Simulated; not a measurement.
# Be4TeO7 at 2 levels of theory: results, times and hardware

The system is a crystal of composition Be4TeO7. A relaxation of the atoms at the r²SCAN level (12 atoms, 6×6×6 k mesh) needed 83 s, on 2 threads of an Arm Neoverse V1, building on an earlier run. Every run below took under five minutes.

Starting cell: 12 atoms, space group F-43m, edges of 5.341 Å, angles of 60°, 8.98 Å³ per atom. Relaxation of the atoms, computed with an electronic-structure code. Further output: DOS, Bader charges, populations and fields on a grid. Settings: plane waves to 500 eV with PAW; a 6×6×6 k mesh; no spin polarisation; started from an earlier run. r²SCAN took 83 s on 2 threads of an Arm Neoverse V1. Result: gap 2.49 eV.

Starting cell: 12 atoms, space group F-43m, edges of 5.359 Å, angles of 60°, 9.07 Å³ per atom. Relaxation of cell and atoms, computed with an electronic-structure code. Settings: plane waves to 420 eV with PAW; a 4×4×4 k mesh; no spin polarisation. PBE took 23 s on 1 thread of an Arm Neoverse V2. Result: relaxed volume 9.36 Å³/atom, gap 1.32 eV.

The r²SCAN run was launched with `dft run input.yaml --threads 2 --pin off --max-ram 3584MiB --backend cpu --events-out ev --progress --plain --runs-dir out`.

Each time is the wall time of a single run on a host shared with other jobs, which makes it rough. The times of the program are those of a development build of December 2026. Gaps are read on the k mesh, which can miss the band edges. The results hold for the settings shown, and need not be converged.
